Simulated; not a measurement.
# Be5S4: results and run times by method

Be5S4 has 9 atoms, and is taken here with a charge of +1 and with spin multiplicity 2. A run at the CCSD(T)/def2-SVP level (117 basis functions) needed 1.8 min, on 4 threads of an Intel Xeon at 2.5 GHz, building on an earlier run.

Neighbour distances: Be–S 1.91 to 1.93 Å, Be–Be 2.09 Å. Single points, run with an electronic-structure code. Settings: unrestricted; no search from other starts; started from an earlier run. Hardware for each run: 4 threads of an Intel Xeon at 2.5 GHz.

| Method | Basis | Energy (hartree) | Correlation energy (hartree) | Wall time | Notes |
| --- | --- | --- | --- | --- | --- |
| PBE-D4 | def2-TZVP (243 functions) | −1665.76164 | – | 15 s | also forces |
| B97M-V | def2-TZVP (243 functions) | −1666.29598 | – | 36 s |  |
| r²SCAN-D4 | def2-TZVP (243 functions) | −1666.43899 | – | 31 s |  |
| HF | def2-TZVP (243 functions) | −1663.42079 | – | 49 s |  |
| PBE0-D4 | def2-TZVP (243 functions) | −1665.90323 | – | 30 s |  |
| B2PLYP | def2-TZVP (243 functions) | −1666.01275 | – | 40 s | 20 frozen orbitals |
| MP2 | def2-TZVP (243 functions) | −1664.35811 | −0.93731 | 27 s | 20 frozen orbitals |
| CCSD(T) | def2-SVP (117 functions) | −1663.46388 | −0.68884 | 1.8 min | 20 frozen orbitals |

No ratio to PBE-D4/def2-TZVP is drawn for the higher levels, since the runs differ in settings. The T1 diagnostic reaches 0.053, so coupled cluster is less dependable here than usual.

The CCSD(T)/def2-SVP run was launched with `dft run in.yaml --threads 4 --pin off --events-out ev --progress --plain --max-ram 4787MiB`.

Times are wall-clock times, each measured once on a shared host, where other jobs can slow it. The times of the program are those of a development build of December 2026. The results hold for the settings shown, and need not be converged.
